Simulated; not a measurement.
What CAM-B3LYP and PBE0 cost for C2H10AlNO

C2H10AlNO has 15 atoms, and is taken here with a charge of −1 and with spin multiplicity 2. A run at the PBE0/def2-SVPD level (187 basis functions) finished in 6.0 s, on 2 threads of an Arm Neoverse V2.

Neighbour distances include: Al–O 1.76 Å, Al–N 2.06 Å, Al–C 1.97 to 1.98 Å, O–H 0.96 Å. Single point, run with an electronic-structure code. Settings: def2-SVPD (187 functions); unrestricted; no search from other starts. PBE0 took 6.0 s on 2 threads of an Arm Neoverse V2. Result: energy −454.14017 hartree.

Another geometry was used too. Neighbour distances include: Al–O 1.70 Å, Al–N 2.03 Å, Al–C 1.92 to 2.03 Å, O–H 0.96 Å. The geometry need not be a minimum. Single point with forces, computed with an electronic-structure code. Settings: aug-cc-pVDZ (209 functions); unrestricted. CAM-B3LYP-D3(BJ)-ATM took 83 s on 4 threads of an Arm Neoverse V1. Result: energy −454.65144 hartree.

The PBE0/def2-SVPD run was launched with:
    dft run input.yaml --threads 2 --pin off --max-ram 5220MiB --events-out events.jsonl --progress --plain --runs-dir runs

Times are wall-clock times, each measured once on a shared host, where other jobs can slow it. The program was a development build of December 2026, and later builds may differ in speed. Unless noted, its times include a search for a lower state from other starts. Results belong to these settings; their convergence is not shown here.
